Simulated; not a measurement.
# Timings for Si2H5S: PBE, CCSD(T) and more

Si2H5S (SMILES [SiH2+]S[SiH3]) has 8 atoms, and is taken here with a charge of +1 and with spin multiplicity 1. A run at the CCSD(T)/def2-TZVPP level (196 basis functions) needed 38 s, on 2 threads of an Arm Neoverse V2. Every run below took under a minute.

Neighbour distances: Si–S 2.00 to 2.24 Å, Si–H 1.47 to 1.48 Å. Single points, computed with an electronic-structure code. Settings: def2-TZVPP (196 functions). Each run used 2 threads of an Arm Neoverse V2.

| Method | Energy (hartree) | Correlation energy (hartree) | HOMO–LUMO gap (eV) | Wall time | Notes |
| --- | --- | --- | --- | --- | --- |
| PBE-D4 | −979.47487 | – | – | 2.4 s |  |
| r²SCAN-D4 | −979.86591 | – | – | 5.5 s |  |
| B3LYP-D4 | −980.02336 | – | – | 2.8 s |  |
| PBE0-D4 | −979.56577 | – | 5.59 | 3.5 s |  |
| ωB97M-V | −979.87195 | – | – | 11 s |  |
| CCSD(T) | −978.57817 | −0.47156 | – | 38 s | 15 frozen orbitals |

With matching settings and hardware, r²SCAN-D4 took about 2.3 times as long as PBE-D4, ωB97M-V about 4.4 times and CCSD(T) about 16 times.

The CCSD(T) run was launched with `dft run in.yaml --threads 2 --pin off --events-out ev --progress --plain --max-ram 4352MiB`.

Times are wall-clock times, each measured once on a host shared with other jobs, which makes it rough. The program was a development build of December 2026, and later builds may differ in speed. Unless noted, its times include a search for a lower state from other starts. Results belong to these settings; their convergence is not shown here.
